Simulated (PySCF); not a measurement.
# How long does B3LYP take for C6H8F3P?

C6H8F3P (SMILES CC1CCP1C(F)=C(F)F) has 18 atoms, and is taken here as neutral and with spin multiplicity 1. An NMR calculation at the B3LYP/pcSseg-1 level (217 basis functions) took 44 s in PySCF, on 1 thread of an Arm Neoverse V2. Every run below took under a minute.

Neighbour distances: C–P 1.84 to 1.90 Å, C–F 1.31 to 1.35 Å, C–C 1.34 to 1.54 Å, C–H 1.10 Å. NMR calculations, run with PySCF 2.14.0 (with in-house routines). Settings: pcSseg-1 (217 functions); density fitting. Each run used 1 thread of an Arm Neoverse V2.
- B3LYP: 44 s; mean C shielding 108.7 ppm, mean H shielding 29.51 ppm, HOMO–LUMO gap 5.99 eV
- PBE0 (continuum solvent, tetrahydrofuran): 47 s; mean C shielding 115.5 ppm, mean H shielding 29.31 ppm, HOMO–LUMO gap 6.44 eV

No ratio is drawn from the two times, since the runs differ in settings.

Times are wall-clock times, each measured once on a host shared with other jobs, which makes it rough. The results hold for the settings shown, and need not be converged.
